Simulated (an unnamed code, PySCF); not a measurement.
# C5H4BrFO at 3 levels of theory: results, times and hardware

C5H4BrFO (SMILES FCc1ccc(Br)o1) has 12 atoms, and is taken here as neutral and with spin multiplicity 1.

Neighbour distances include: C–Br 1.86 Å, C–F 1.37 Å, C–O 1.35 Å, C–C 1.36 to 1.49 Å. Single points, computed with the unnamed code. Each run used 4 threads of an Arm Neoverse V1.

| Method | Basis | Energy (hartree) | Wall time | Notes |
| --- | --- | --- | --- | --- |
| r²SCAN-D4 | def2-SVP (150 functions) | −2941.33786 | 2.7 s | no search from other starts |
| HF | STO-3G (57 functions) | −2905.87459 | 0.28 s |  |

No cost ratio is given, since the runs differ in settings.

Neighbour distances include: C–Br 1.86 Å, C–F 1.37 Å, C–O 1.35 Å, C–C 1.36 to 1.49 Å. TDDFT calculation with polarisability and fields on a grid, run with PySCF 2.14.0 (with in-house routines). Settings: def2-SVPD (219 functions); density fitting; PBE0 (6 singlets and 2 triplets). Result: lowest singlet excitation 5.13 eV, HOMO–LUMO gap 6.31 eV.

The r²SCAN-D4/def2-SVP run was launched with `dft run input.yaml --threads 4 --pin off --max-ram 7830MiB --events-out events.jsonl --progress --plain --runs-dir runs`.

Times are wall-clock times, each measured once on a host shared with other jobs, which makes it rough. The times of the unnamed code are those of a development build of December 2026. Unless noted, its times include a search for a lower state from other starts. Results belong to these settings; their convergence is not shown here.
